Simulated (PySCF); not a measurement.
# How long does ωB97X take for C3BiN3?

C3BiN3 has 7 atoms, and is taken here as neutral and with spin multiplicity 1. A run at the ωB97X level (110 basis functions) finished in 7.0 s in PySCF, on 2 threads of an Arm Neoverse V1, building on an earlier run. Every run below took under ten seconds.

Neighbour distances: C–Bi 2.24 Å, C–N 1.16 Å. Single points with forces, computed with PySCF 2.14.0. Settings: Bi def2-SVP with ECP60, C def2-SVP, N def2-SVP (110 functions); density fitting; started from an earlier run. Hardware for each run: 2 threads of an Arm Neoverse V1.

| Method | Energy (hartree) | HOMO–LUMO gap (eV) | Dipole (D) | Wall time |
| --- | --- | --- | --- | --- |
| revPBE | −492.91933 | 5.00 | 6.10 | 6.1 s |
| TPSS | −492.89188 | 5.14 | 6.21 | 7.9 s |
| HF | −490.20978 | 12.98 | 7.11 | 2.6 s |
| ωB97X | −492.85658 | 11.35 | 6.60 | 7.0 s |

No ratio to revPBE is drawn for TPSS or ωB97X, because of a start from an earlier run.

The ωB97X run was launched with `OMP_NUM_THREADS=2 python run.py`.

Times are wall-clock times, each measured once on a host shared with other jobs, which makes it rough. Results belong to these settings; their convergence is not shown here.
